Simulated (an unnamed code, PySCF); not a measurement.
# What PBE and CCSD(T) cost for SiCl

SiCl has 2 atoms, and is taken here with a charge of +1 and with spin multiplicity 1. A run at the CCSD(T)/def2-QZVPP level (140 basis functions) took 4.9 s in the unnamed code, on 1 thread of an Arm Neoverse V2.

Neighbour distances: Si–Cl 2.07 Å. Single points, computed with the unnamed code.

| Method | Basis | Energy (hartree) | Correlation energy (hartree) | HOMO–LUMO gap (eV) | Wall time | Hardware | Notes |
| --- | --- | --- | --- | --- | --- | --- | --- |
| BLYP | 6-31G (26 functions) | −749.31722 | – | – | 0.36 s | 1 thread, Arm Neoverse V2 |  |
| PBE | 6-31G (26 functions) | −748.97221 | – | 4.18 | 0.33 s | 1 thread, Arm Neoverse V2 |  |
| B97M-V | 6-31G (26 functions) | −749.11056 | – | – | 1.3 s | 1 thread, Arm Neoverse V2 |  |
| r²SCAN | 6-31G (26 functions) | −749.24078 | – | – | 0.94 s | 1 thread, Arm Neoverse V2 | also forces |
| HF | 6-31G (26 functions) | −748.05894 | – | – | 0.21 s | 1 thread, Arm Neoverse V2 | unrestricted |
| B3LYP | 6-31G (26 functions) | −749.33644 | – | – | 0.36 s | 1 thread, Arm Neoverse V2 |  |
| HSE06 | cc-pVDZ (36 functions) | −749.10111 | – | – | 0.63 s | 1 thread, Arm Neoverse V1 |  |
| PBE0 | 6-31G (26 functions) | −749.02491 | – | 6.07 | 0.42 s | 1 thread, Arm Neoverse V2 | also forces |
| B2PLYP | 6-31G (26 functions) | −748.99907 | – | – | 0.45 s | 1 thread, Arm Neoverse V2 | 10 frozen orbitals |
| MP2 | 6-31G (26 functions) | −748.15017 | −0.09124 | – | 0.15 s | 1 thread, Arm Neoverse V2 | no frozen orbitals |
| RPA@PBE | 6-31G (26 functions) | −748.20618 | −0.16753 | – | 0.51 s | 1 thread, Arm Neoverse V2 | 10 frozen orbitals |
| SC-NEVPT2(10,5) | 6-31G* (38 functions) | −748.26928 | – | – | 0.39 s | 1 thread, Arm Neoverse V1 | frozen core |
| CCSD(T) | 6-31G (26 functions) | −748.16365 | −0.10471 | – | 0.30 s | 1 thread, Arm Neoverse V2 | 10 frozen orbitals; also forces |
| CCSD(T) | def2-QZVPP (140 functions) | −748.52039 | −0.32253 | – | 4.9 s | 1 thread, Arm Neoverse V2 | 10 frozen orbitals |
| BCCD(T) | 6-31G (26 functions) | −748.16398 | −0.10505 | – | 0.24 s | 1 thread, Arm Neoverse V2 | 10 frozen orbitals |
| CCSDT | 6-31G (26 functions) | −748.16421 | −0.10527 | – | 1.2 s | 1 thread, Arm Neoverse V2 | 10 frozen orbitals; unrestricted |
| CCSDT(Q) | 6-31G (26 functions) | −748.16450 | −0.10556 | – | 0.58 s | 1 thread, Arm Neoverse V2 | 10 frozen orbitals |
| CCSDTQ | 6-31G (26 functions) | −748.16443 | −0.10549 | – | 4.0 s | 1 thread, Arm Neoverse V2 | 10 frozen orbitals |
| full CI | 6-31G (26 functions) | −748.16431 | – | – | 20 s | 1 thread, Arm Neoverse V2 | 10 frozen orbitals |

With matching settings and hardware, CCSDTQ/6-31G took about 3.1 times as long as B97M-V/6-31G, and full CI/6-31G about 15 times. No ratio to B97M-V/6-31G is drawn for the other higher levels, because of different hardware or settings or a very short run. CCSDTQ/6-31G lies 0.78 millihartree below CCSD(T)/6-31G.

Another geometry was used too. Neighbour distances: Si–Cl 1.95 Å. Single points, run with PySCF 2.14.0. Settings: def2-TZVPP (84 functions); density fitting. Each run used 1 thread of an Intel Xeon at 2.3 GHz.

| Method | Energy (hartree) | Correlation energy (hartree) | HOMO–LUMO gap (eV) | Notes |
| --- | --- | --- | --- | --- |
| PBE-D4 | −749.08220 | – | 4.57 |  |
| r²SCAN-D4 | −749.34978 | – | 4.92 |  |
| B3LYP-D4 | −749.45050 | – | 6.21 |  |
| PBE-QIDH | −748.96397 | – | – | 10 frozen orbitals |
| MP2 | −748.44041 | −0.25724 | – | 10 frozen orbitals |
| CCSD(T) | −748.48145 | −0.29828 | – | 10 frozen orbitals |

MP2 gives 86 % of the correlation energy of CCSD(T).

The CCSD(T)/def2-QZVPP run was launched with `dft run in.yaml --threads 1 --pin off --events-out ev --progress --plain --max-ram 2393MiB`.

Times are wall-clock times, each measured once on a host shared with other jobs, which makes it rough. The unnamed code was a development build of December 2026, and later builds may differ in speed. Unless noted, its times include a search for a lower state from other starts. Results belong to these settings; their convergence is not shown here.
